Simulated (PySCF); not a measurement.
# What PBE and CCSD(T) cost for PH3Cl

PH3Cl has 5 atoms, and is taken here as neutral and with spin multiplicity 2. A run at the CCSD(T)/def2-SVP level (51 basis functions) finished in 7.8 s in PySCF, on 1 thread of an Intel Xeon at 2.3 GHz. Every run below took under five minutes.

Neighbour distances: Cl–H 1.29 Å, P–H 1.42 Å. No bond of normal length joins PH2 and HCl, which come within 2.52 Å. The geometry comes from a search for a transition state. Single points, run with PySCF 2.14.0. Settings: unrestricted; density fitting.

| Method | Basis | Energy (hartree) | Correlation energy (hartree) | Dipole (D) | Wall time | Hardware | Notes |
| --- | --- | --- | --- | --- | --- | --- | --- |
| PBE-D4 | def2-TZVPP (126 functions) | −802.98231 | – | 2.67 | 15 s | 1 thread, Intel Xeon at 2.3 GHz |  |
| SVWN5 | def2-TZVPP (126 functions) | −800.55054 | – | 2.82 | 6.3 s | 1 thread, Intel Xeon at 2.3 GHz |  |
| r²SCAN-D4 | def2-TZVPP (126 functions) | −803.27595 | – | 2.75 | 29 s | 1 thread, Intel Xeon at 2.3 GHz |  |
| B3LYP-D4 | def2-TZVPP (126 functions) | −803.37962 | – | 2.58 | 12 s | 1 thread, Intel Xeon at 2.3 GHz |  |
| TPSSh-D4 | def2-TZVPP (126 functions) | −803.37464 | – | 2.67 | 54 s | 1 thread, Intel Xeon at 2.3 GHz |  |
| ωB97M-V | def2-TZVPP (126 functions) | −803.27413 | – | 2.50 | 46 s | 1 thread, Intel Xeon at 2.3 GHz |  |
| B2PLYP | def2-TZVPP (126 functions) | −803.07673 | – | – | 1.9 min | 1 thread, Intel Xeon at 2.3 GHz | 10 frozen orbitals |
| MP2 | def2-TZVPP (126 functions) | −802.32582 | −0.34445 | – | 20 s | 1 thread, Intel Xeon at 2.6 GHz (Ice Lake) | 10 frozen orbitals |
| CCSD(T) | def2-SVP (51 functions) | −802.00260 | −0.30016 | – | 7.8 s | 1 thread, Intel Xeon at 2.3 GHz | 10 frozen orbitals |

On like hardware and at like settings, r²SCAN-D4/def2-TZVPP took about 1.9 times as long as PBE-D4/def2-TZVPP, ωB97M-V/def2-TZVPP about 3.1 times and B2PLYP/def2-TZVPP about 7.5 times. No ratio to PBE-D4/def2-TZVPP is drawn for MP2/def2-TZVPP or CCSD(T)/def2-SVP, since the runs differ in hardware or settings.

The CCSD(T)/def2-SVP run was launched with `python input.py`.

Each time is the wall time of a single run on a shared host, where other jobs can slow it. Results belong to these settings; their convergence is not shown here.
